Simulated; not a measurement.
# How long does CCSD(T) take for Na6Pb?

Na6Pb has 7 atoms, and is taken here with a charge of +1 and with spin multiplicity 2. A run at the CCSD(T)/def2-SVP level (116 basis functions) needed 2.1 min, on 4 threads of an Arm Neoverse V2, building on an earlier run.

Neighbour distances: Na–Pb 3.03 to 3.17 Å, Na–Na 3.60 to 4.11 Å. Single points, computed with an electronic-structure code. Settings: unrestricted; no search from other starts; core potential; started from an earlier run. Each run used 4 threads of an Arm Neoverse V2.

| Method | Basis | Energy (hartree) | Correlation energy (hartree) | Wall time | Notes |
| --- | --- | --- | --- | --- | --- |
| BLYP-D4 | def2-TZVP (242 functions) | −1166.56828 | – | 10 s |  |
| PBE-D4 | def2-TZVP (242 functions) | −1165.93368 | – | 9.0 s | also forces |
| r²SCAN-D4 | def2-TZVP (242 functions) | −1166.49246 | – | 23 s |  |
| B3LYP-D4 | def2-TZVP (242 functions) | −1166.73726 | – | 23 s |  |
| PBE0-D4 | def2-TZVP (242 functions) | −1165.98522 | – | 22 s |  |
| MP2 | def2-TZVP (242 functions) | −1164.36082 | −1.44555 | 20 s | 10 frozen orbitals |
| CCSD(T) | def2-SVP (116 functions) | −1162.75290 | −0.19162 | 2.1 min | 10 frozen orbitals |

No ratio to PBE-D4/def2-TZVP is drawn for the higher levels, since the runs differ in settings. ⟨S²⟩ of the unrestricted determinant reaches 1.37, against 0.75 for a pure spin state.

The CCSD(T)/def2-SVP run was launched with `dft run in.yaml --threads 4 --pin off --events-out ev --progress --plain --max-ram 4787MiB`.

Times are wall-clock times, each measured once on a host shared with other jobs, which makes it rough. The times of the program are those of a development build of December 2026. Results belong to these settings; their convergence is not shown here.
